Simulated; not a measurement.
# What PBE and MP2 cost for In3As3

In3As3 has 6 atoms, and is taken here with a charge of +1 and with spin multiplicity 4, which need not be its ground state. A run at the MP2/def2-TZVP level (294 basis functions) finished in 47 s, on 4 threads of an Intel Xeon Platinum 8488C (Sapphire Rapids), building on an earlier run.

Neighbour distances: In–In 3.47 Å, In–As 3.04 to 3.24 Å, As–As 2.43 to 2.44 Å. Single points, run with an electronic-structure code. Settings: unrestricted; no search from other starts. Each one ran with 4 threads of an Intel Xeon Platinum 8488C (Sapphire Rapids).

| Method | Basis | Energy (hartree) | Correlation energy (hartree) | Wall time | Notes |
| --- | --- | --- | --- | --- | --- |
| PBE-D4 | def2-TZVP (294 functions) | −7277.00989 | – | 7.5 s | core potential; started from an earlier run |
| r²SCAN-D4 | def2-TZVP (294 functions) | −7278.15308 | – | 19 s | core potential; started from an earlier run |
| HF | STO-3G (135 functions) | −23676.41505 | – | 9.0 s |  |
| PBE0-D4 | def2-TZVP (294 functions) | −7277.17331 | – | 20 s | core potential; started from an earlier run |
| PBE-QIDH | def2-TZVP (294 functions) | −7275.55420 | – | 33 s | 39 frozen orbitals; core potential; started from an earlier run |
| MP2 | def2-TZVP (294 functions) | −7271.74191 | −1.56127 | 47 s | 39 frozen orbitals; core potential; started from an earlier run |

No ratio to PBE-D4/def2-TZVP is drawn for the higher levels, because of a start from an earlier run.

The MP2/def2-TZVP run was launched with `dft run in.yaml --threads 4 --pin off --events-out ev --progress --plain --max-ram 6963MiB`.

Times are wall-clock times, each measured once on a host shared with other jobs, which makes it rough. The program was a development build of December 2026, and later builds may differ in speed. The results hold for the settings shown, and need not be converged.
